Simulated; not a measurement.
# C4H6BFSi: results and run times by method

C4H6BFSi (SMILES FC1=CBC=C1[SiH3]) has 13 atoms, and is taken here as neutral and with spin multiplicity 1. A run at the r²SCAN-D4/def2-SVP level (132 basis functions) finished in 1.6 s, on 2 threads of an Intel Xeon 6975P-C (Granite Rapids). Every run below took under ten seconds.

Neighbour distances include: Si–C 1.88 Å, C–F 1.34 Å, C–C 1.33 to 1.49 Å, B–C 1.56 to 1.58 Å. Single points, computed with an electronic-structure code. Each run used 2 threads of an Intel Xeon 6975P-C (Granite Rapids).
- r²SCAN-D4 (def2-SVP, 132 functions; no search from other starts): 1.6 s; energy −569.66943 hartree, HOMO–LUMO gap 2.00 eV
- HF (STO-3G, 45 functions): 0.22 s; energy −561.07191 hartree

No ratio is drawn from the two times, since the runs differ in settings.

The r²SCAN-D4/def2-SVP run was launched with `dft run input.yaml --threads 2 --pin off --max-ram 5220MiB --events-out events.jsonl --progress --plain --runs-dir runs`.

Each time is the wall time of a single run on a shared host, where other jobs can slow it. The times of the program are those of a development build of December 2026. Unless noted, its times include a search for a lower state from other starts. Results belong to these settings; their convergence is not shown here.
